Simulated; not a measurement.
How long does r²SCAN take for Ba2YbReO6?

The system is a crystal of composition Ba2YbReO6. A run at the r²SCAN level (10 atoms, 5×5×5 k mesh) needed 75 s, on 1 thread of an AMD EPYC 9R14 (Zen 4), building on an earlier run.

Cell: 10 atoms, space group Fm-3m, edges of 5.918 Å, angles of 60°, 14.66 Å³ per atom. Single point with forces and stress, computed with an electronic-structure code. Settings: plane waves to 420 eV with PAW; a 4×4×4 k mesh; no spin polarisation. PBE took 6.7 s on 1 thread of an Arm Neoverse V1. Result: no gap, pressure −1.7 GPa, largest force 4.016 eV/Å.

The forces show that the atoms are well away from equilibrium.

Another cell: 10 atoms, space group Fm-3m, edges of 5.961 Å, angles of 60°, 14.98 Å³ per atom. Single point with forces, stress, bands on a path, DOS, Bader charges, populations and fields on a grid, computed with an electronic-structure code. Settings: plane waves to 500 eV with PAW; a 5×5×5 k mesh; no spin polarisation; started from an earlier run. r²SCAN took 75 s on 1 thread of an AMD EPYC 9R14 (Zen 4). Result: no gap, pressure −8.2 GPa, largest force 4.149 eV/Å.

The forces show that the atoms are well away from equilibrium.

The r²SCAN run was launched with:
    dft run input.yaml --threads 1 --pin off --max-ram 2560MiB --backend cpu --events-out ev --progress --plain --runs-dir out

Times are wall-clock times, each measured once on a host shared with other jobs, which makes it rough. The times of the program are those of a development build of December 2026. The results hold for the settings shown, and need not be converged.
